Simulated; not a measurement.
# How long does r²SCAN take for CBClGa?

CBClGa (SMILES B#[C][Ga][Cl]) has 4 atoms, and is taken here as neutral and with spin multiplicity 2. A run at the r²SCAN-D4/def2-SVP level (78 basis functions) finished in 2.7 s, on 1 thread of an Intel Xeon Platinum 8375C (Ice Lake). Every run below took under a minute.

Neighbour distances: Ga–Cl 2.16 Å, Ga–C 1.97 Å, B–C 1.32 Å. Single points, run with an electronic-structure code. Settings: unrestricted. Each one ran with 1 thread of an Intel Xeon Platinum 8375C (Ice Lake).

| Method | Basis | Energy (hartree) | Wall time | Notes |
| --- | --- | --- | --- | --- |
| r²SCAN-D4 | def2-SVP (78 functions) | −2447.34683 | 2.7 s | no search from other starts |
| HF | STO-3G (37 functions) | −2417.13545 | 10 s |  |

No ratio is drawn from the two times, since the runs differ in settings. ⟨S²⟩ of the unrestricted determinant reaches 2.54, against 0.75 for a pure spin state.

The r²SCAN-D4/def2-SVP run was launched with `dft run input.yaml --threads 1 --pin off --max-ram 2610MiB --events-out events.jsonl --progress --plain --runs-dir runs`.

Each time is the wall time of a single run on a shared host, where other jobs can slow it. The program was a development build of December 2026, and later builds may differ in speed. Unless noted, its times include a search for a lower state from other starts. Results belong to these settings; their convergence is not shown here.
